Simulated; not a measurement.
# BSiHOF2 at 4 levels of theory: results, times and hardware

BSiHOF2 (SMILES O=B[SiH](F)F) has 6 atoms, and is taken here as neutral and with spin multiplicity 1. A run at the MP2/def2-TZVPP level (180 basis functions) finished in 3.3 s, on 1 thread of an Intel Xeon 6975P-C (Granite Rapids).

Neighbour distances: Si–F 1.62 Å, B–Si 2.00 Å, B–O 1.21 Å, Si–H 1.49 Å. Single points, run with an electronic-structure code. Hardware for each run: 1 thread of an Intel Xeon 6975P-C (Granite Rapids).

| Method | Basis | Energy (hartree) | Correlation energy (hartree) | HOMO–LUMO gap (eV) | Dipole (D) | Wall time | Notes |
| --- | --- | --- | --- | --- | --- | --- | --- |
| PBE0 | def2-TZVPD (209 functions) | −589.73852 | – | 8.70 | 2.51 | 5.7 s | also forces |
| MP2 | def2-TZVPP (180 functions) | −589.19609 | −0.93454 | – | – | 3.3 s | 9 frozen orbitals |
| CCSD(T) | def2-SVP (79 functions) | −588.52840 | −0.75697 | – | – | 3.9 s | 9 frozen orbitals |

No ratio to PBE0/def2-TZVPD is drawn for MP2/def2-TZVPP or CCSD(T)/def2-SVP, since the runs differ in settings.

Another geometry was used too. Neighbour distances: Si–F 1.60 to 1.61 Å, B–Si 1.93 Å, B–O 1.18 Å, Si–H 1.45 Å. Single point, run with an electronic-structure code. Settings: def2-SVP (79 functions); no search from other starts. r²SCAN-D4 took 1.0 s on 1 thread of an Intel Xeon 6975P-C (Granite Rapids). Result: energy −589.51858 hartree, HOMO–LUMO gap 6.86 eV.

The MP2/def2-TZVPP run was launched with `dft run input.yaml --threads 1 --pin off --max-ram 2610MiB --events-out events.jsonl --progress --plain --runs-dir runs`.

Each time is the wall time of a single run on a shared host, where other jobs can slow it. The times of the program are those of a development build of December 2026. Unless noted, its times include a search for a lower state from other starts. The results hold for the settings shown, and need not be converged.
